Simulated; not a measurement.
# Timings for RbKBr2: r²SCAN and HSE06

The system is a crystal of composition RbKBr2. A run at the HSE06 level (4 atoms, 2×2×2 k mesh) needed 14 s, on 4 threads of an Arm Neoverse N1. Every run below took under a minute.

Cell: 4 atoms, space group P4/mmm, edges of 4.794, 4.794 and 6.779 Å, angles of 90°, 38.94 Å³ per atom. Single points with forces and stress, run with an electronic-structure code. Settings: no spin polarisation. Hardware for each run: 4 threads of an Arm Neoverse N1.

| Method | Basis | k mesh | Gap (eV) | Pressure (GPa) | Wall time |
| --- | --- | --- | --- | --- | --- |
| r²SCAN | PAW, 500 eV | 4×4×4 | 4.93 | 0.0 | 5.3 s |
| HSE06 | PAW, 420 eV | 2×2×2 | 5.47 | 0.5 | 14 s |

No ratio is drawn from the two times, since the runs differ in settings.

The HSE06 run was launched with `dft run input.yaml --threads 4 --pin off --max-ram 3686MiB --backend cpu --events-out ev --progress --plain --runs-dir out`.

Each time is the wall time of a single run on a shared host, where other jobs can slow it. The times of the program are those of a development build of December 2026. Gaps are read on the k mesh, which can miss the band edges. The results hold for the settings shown, and need not be converged.
